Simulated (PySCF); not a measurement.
# What LC-ωPBE and PBE0 cost for C4H8NO

C4H8NO (SMILES CN=CC(C)[O-]) has 14 atoms, and is taken here with a charge of −1 and with spin multiplicity 1. An NMR calculation at the PBE0/pcSseg-1 level (142 basis functions) finished in 15 s in PySCF, on 1 thread of an Arm Neoverse V2.

Neighbour distances: C–O 1.35 Å, C–N 1.29 to 1.44 Å, C–C 1.49 to 1.55 Å, C–H 1.09 to 1.12 Å. NMR calculations with field gradients, computed with PySCF 2.14.0 (with in-house routines). Settings: density fitting. Each run used 1 thread of an Arm Neoverse V2.

| Method | Basis | Mean C shielding (ppm) | Mean H shielding (ppm) | HOMO–LUMO gap (eV) | Wall time | Notes |
| --- | --- | --- | --- | --- | --- | --- |
| LC-ωPBE | 6-31G* (100 functions) | 128.0 | 29.76 | 10.35 | 14 s |  |
| PBE0 | pcSseg-1 (142 functions) | 111.0 | 28.87 | 5.26 | 15 s | also fields on a grid |

No cost ratio is given, since the runs differ in settings.

Times are wall-clock times, each measured once on a shared host, where other jobs can slow it. The results hold for the settings shown, and need not be converged.
